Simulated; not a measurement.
Timings for C3H8F2O2Si: r²SCAN, CCSD(T) and more

C3H8F2O2Si (SMILES CC(CO)O[SiH](F)F) has 16 atoms, and is taken here as neutral and with spin multiplicity 1. A run at the CCSD(T)/def2-SVP level (156 basis functions) finished in 85 s, on 2 threads of an Intel Xeon at 2.7 GHz.

Neighbour distances include: Si–F 1.61 Å, Si–O 1.64 Å, C–O 1.41 Å, C–C 1.51 to 1.52 Å. Single points, computed with an electronic-structure code. Hardware for each run: 2 threads of an Intel Xeon at 2.7 GHz.

Method   Basis                       Energy (hartree)  Correlation energy (hartree)  Wall time  Notes
MP2      def2-TZVPP (371 functions)  −757.81020        −1.60854                      22 s       12 frozen orbitals
CCSD(T)  def2-SVP (156 functions)    −756.85491        −1.34201                      85 s       12 frozen orbitals

No cost ratio is given, since the runs differ in settings.

Another geometry was used too. Neighbour distances include: Si–F 1.59 to 1.60 Å, Si–O 1.60 Å, C–O 1.40 to 1.41 Å, C–C 1.52 to 1.53 Å. Single point, computed with an electronic-structure code. Settings: def2-SVP (156 functions); no search from other starts. r²SCAN-D4 took 3.6 s on 2 threads of an Intel Xeon at 2.7 GHz. Result: energy −758.21548 hartree, HOMO–LUMO gap 8.20 eV.

The CCSD(T)/def2-SVP run was launched with:
    dft run input.yaml --threads 2 --pin off --max-ram 5220MiB --events-out events.jsonl --progress --plain --runs-dir runs

Times are wall-clock times, each measured once on a shared host, where other jobs can slow it. The program was a development build of December 2026, and later builds may differ in speed. Unless noted, its times include a search for a lower state from other starts. The results hold for the settings shown, and need not be converged.
